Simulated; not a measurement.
# Timings for C2H2OS: PBE, CCSD(T) and more

C2H2OS has 6 atoms, and is taken here as neutral and with spin multiplicity 1. A run at the CCSD(T)/def2-TZVPP level (163 basis functions) finished in 34 s, on 2 threads of an Arm Neoverse V1. Every run below took under a minute.

Neighbour distances include: C–S 1.56 Å, C–O 1.37 Å, C–C 1.31 Å, O–H 0.96 Å. Single points, run with an electronic-structure code. Settings: def2-TZVPP (163 functions). Each one ran with 2 threads of an Arm Neoverse V1.
- PBE-D4: 2.0 s; energy −550.50116 hartree
- r²SCAN-D4: 4.0 s; energy −550.72971 hartree
- B3LYP-D4: 2.4 s; energy −550.86413 hartree
- PBE0-D4: 2.5 s; energy −550.52721 hartree, HOMO–LUMO gap 3.35 eV
- ωB97M-V: 7.5 s; energy −550.76434 hartree
- CCSD(T) (8 frozen orbitals): 34 s; energy −550.06424 hartree, correlation energy −0.77167 hartree

On like hardware and at like settings, r²SCAN-D4 took about 2.0 times as long as PBE-D4, ωB97M-V about 3.8 times and CCSD(T) about 17 times.

The CCSD(T) run was launched with `dft run in.yaml --threads 2 --pin off --events-out ev --progress --plain --max-ram 4352MiB`.

Times are wall-clock times, each measured once on a shared host, where other jobs can slow it. The program was a development build of December 2026, and later builds may differ in speed. Unless noted, its times include a search for a lower state from other starts. The results hold for the settings shown, and need not be converged.
